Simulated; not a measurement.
# AsH4: results and run times by method

AsH4 has 5 atoms, and is taken here as neutral and with spin multiplicity 4, which need not be its ground state. A run at the CCSDT(Q)/aug-cc-pVDZ level (72 basis functions) finished in 80 s, on 1 thread of an Arm Neoverse V1. Every run below took under five minutes.

Neighbour distances: As–H 1.67 Å. Single points, run with an electronic-structure code. Settings: unrestricted.

| Method | Basis | Energy (hartree) | Correlation energy (hartree) | Wall time | Hardware | Notes |
| --- | --- | --- | --- | --- | --- | --- |
| PBE | aug-cc-pVDZ (72 functions) | −2237.62767 | – | 2.2 s | 1 thread, Arm Neoverse V1 |  |
| revPBE | aug-cc-pVDZ (72 functions) | −2237.79967 | – | 2.0 s | 1 thread, Arm Neoverse V1 |  |
| r²SCAN | aug-cc-pVDZ (72 functions) | −2237.96130 | – | 4.9 s | 1 thread, Arm Neoverse V1 |  |
| HF | aug-cc-pVDZ (72 functions) | −2236.21383 | – | 2.0 s | 1 thread, Arm Neoverse V1 |  |
| B3LYP | aug-cc-pVDZ (72 functions) | −2238.01490 | – | 3.2 s | 1 thread, Arm Neoverse V1 |  |
| PBE0 | aug-cc-pVDZ (72 functions) | −2237.68976 | – | 3.2 s | 1 thread, Arm Neoverse V1 |  |
| ωB97M-V | aug-cc-pVDZ (72 functions) | −2237.80399 | – | 12 s | 1 thread, Arm Neoverse V1 |  |
| B2PLYP | aug-cc-pVDZ (72 functions) | −2237.52889 | – | 4.0 s | 1 thread, Arm Neoverse V1 | 14 frozen orbitals |
| RPA@PBE | aug-cc-pVDZ (72 functions) | −2236.48437 | −0.29776 | 3.3 s | 1 thread, Arm Neoverse V1 | 14 frozen orbitals |
| CCSD(T) | aug-cc-pVDZ (72 functions) | −2236.38756 | −0.17373 | 5.5 s | 1 thread, Arm Neoverse V1 | 14 frozen orbitals |
| CCSD(T) | aug-cc-pVTZ (151 functions) | −2236.49021 | −0.20204 | 10 s | 1 × NVIDIA H100 + 2 threads, AMD EPYC 7R13 (Zen 3) | 14 frozen orbitals; also forces |
| CCSDT(Q) | aug-cc-pVDZ (72 functions) | −2236.38947 | −0.17564 | 80 s | 1 thread, Arm Neoverse V1 | 14 frozen orbitals |

No ratio to PBE/aug-cc-pVDZ is drawn for the higher levels, because of different hardware or settings or searches for a lower state. CCSDT(Q)/aug-cc-pVDZ lies 1.91 millihartree below CCSD(T)/aug-cc-pVDZ.

The CCSDT(Q)/aug-cc-pVDZ run was launched with `dft run in.yaml --threads 1 --pin off --events-out ev --progress --plain --max-ram 2393MiB`.

Each time is the wall time of a single run on a host shared with other jobs, which makes it rough. Other jobs may have used the GPU too. The program was a development build of December 2026, and later builds may differ in speed. Unless noted, its times include a search for a lower state from other starts. Results belong to these settings; their convergence is not shown here.
